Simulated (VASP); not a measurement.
HfOs3 at 3 levels of theory: results, times and hardware

The system is a crystal of composition HfOs3. A relaxation of cell and atoms at the r²SCAN level (4 atoms, 5×5×5 k mesh) took 2.9 min in VASP, with 1 MPI rank on an Intel Xeon. Every run below took under five minutes.

Starting cell: 4 atoms, space group Pm-3m, edges of 3.970 Å, angles of 90°, 15.64 Å³ per atom. Relaxations of cell and atoms, computed with VASP 6.6.1. Settings: no spin polarisation.

Method  Basis                    k mesh  Relaxed volume (Å³/atom)  Gap (eV)  Wall time  Hardware
LDA     PAW (Hf_pv, Os), 600 eV  7×7×7   14.99                     none      2.7 min    1 MPI rank, Intel Xeon (Emerald Rapids)
PBE     PAW (Hf_pv, Os), 600 eV  6×6×6   15.69                     none      53 s       1 MPI rank, AMD EPYC (Zen 5)
r²SCAN  PAW (Hf_pv, Os), 660 eV  5×5×5   15.43                     none      2.9 min    1 MPI rank, Intel Xeon

No ratio to PBE is drawn for r²SCAN, since the runs differ in hardware and settings. The time of r²SCAN includes a first relaxation with PBE, which took 30 s.

Each step of the r²SCAN run was launched with:
    mpirun -np 1 vasp_std > vasp.out

Times are wall-clock times, each measured once on a host shared with other jobs, which makes it rough. Results belong to these settings; their convergence is not shown here.
